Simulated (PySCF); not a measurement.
# HoNH3F3 at 2 levels of theory: results, times and hardware

HoNH3F3 has 8 atoms, and is taken here as neutral and with spin multiplicity 1. A run at the B3LYP level (104 basis functions) needed 4.8 s in PySCF, on 2 threads of an Arm Neoverse V2, building on an earlier run.

Neighbour distances: Ho–F 2.02 Å, Ho–N 2.48 Å, N–H 1.02 Å. Single points with forces, run with PySCF 2.14.0. Settings: Ho lcecp-1-SVP with ECP56, F def2-SVP, N def2-SVP, H def2-SVP (104 functions); density fitting; 10 f electrons in the core, outside the multiplicity; started from an earlier run. Each run used 2 threads of an Arm Neoverse V2.
- B3LYP: 4.8 s; energy −393.79499 hartree, HOMO–LUMO gap 8.03 eV, dipole 5.92 D
- CAM-B3LYP: 6.2 s; energy −393.65441 hartree, HOMO–LUMO gap 10.86 eV, dipole 5.95 D

No cost ratio is given, because of a start from an earlier run.

The B3LYP run was launched with `OMP_NUM_THREADS=2 python run.py`.

Each time is the wall time of a single run on a host shared with other jobs, which makes it rough. Results belong to these settings; their convergence is not shown here.
